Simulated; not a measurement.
# Ca6Bi4 at 2 levels of theory: results, times and hardware

The system is a slab of composition Ca6Bi4. A run at the r²SCAN level (10 atoms, 7×7×1 k mesh) finished in 86 s, on 1 thread of an Intel Xeon Platinum 8559C (Emerald Rapids). Every run below took under five minutes.

Cell: 10 atoms, edges of 4.863, 4.863 and 27.379 Å, angles of 90°. Single points with forces and stress, computed with an electronic-structure code. Settings: no spin polarisation. Hardware for each run: 1 thread of an Intel Xeon Platinum 8559C (Emerald Rapids).

| Method | Basis | k mesh | Gap (eV) | Largest force (eV/Å) | Wall time | Notes |
| --- | --- | --- | --- | --- | --- | --- |
| PBE | PAW, 420 eV | 7×7×3 | none | 0.429 | 63 s |  |
| r²SCAN | PAW, 500 eV | 7×7×1 | none | 0.509 | 86 s | also fields on a grid |

No cost ratio is given, since the runs differ in settings.

The r²SCAN run was launched with `dft run input.yaml --threads 1 --pin off --max-ram 3072MiB --backend cpu --events-out ev --progress --plain --runs-dir out`.

Times are wall-clock times, each measured once on a shared host, where other jobs can slow it. The times of the program are those of a development build of December 2026. Results belong to these settings; their convergence is not shown here.
